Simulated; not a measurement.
# Al2H6O at 2 levels of theory: results, times and hardware

Al2H6O has 9 atoms, and is taken here as neutral and with spin multiplicity 1. A geometry optimisation at the PBE0-D4/def2-SVP level (80 basis functions) took 52 s, on 1 thread of an Intel Xeon Platinum 8259CL (Cascade Lake).

Neighbour distances at the start: Al–O 1.71 to 1.75 Å, Al–H 1.59 Å, H–H 0.72 Å. No bond of normal length joins Al2H4O and H2, which come within 2.22 Å. Geometry optimisation, run with an electronic-structure code. Settings: def2-SVP (80 functions). PBE0-D4 took 52 s on 1 thread of an Intel Xeon Platinum 8259CL (Cascade Lake). Result: energy −563.20209 hartree, dipole 0.99 D.

Neighbour distances at the start: Al–O 1.72 to 1.76 Å, Al–H 1.60 to 1.61 Å, H–H 0.72 Å. No bond of normal length joins Al2H4O and H2, which come within 2.22 Å. Geometry optimisation, computed with an electronic-structure code. Settings: def2-SVP (80 functions). revPBE-D4 took 37 s on 1 thread of an AMD EPYC 7R43 (Zen 3). Result: energy −563.39701 hartree, dipole 0.79 D.

The PBE0-D4 run was launched with `dft run input.yaml --threads 1 --pin off --max-ram 2048MiB --backend cpu --events-out ev --progress --plain --runs-dir out`.

Each time is the wall time of a single run on a shared host, where other jobs can slow it. The program was a development build of December 2026, and later builds may differ in speed. Unless noted, its times include a search for a lower state from other starts. Results belong to these settings; their convergence is not shown here.
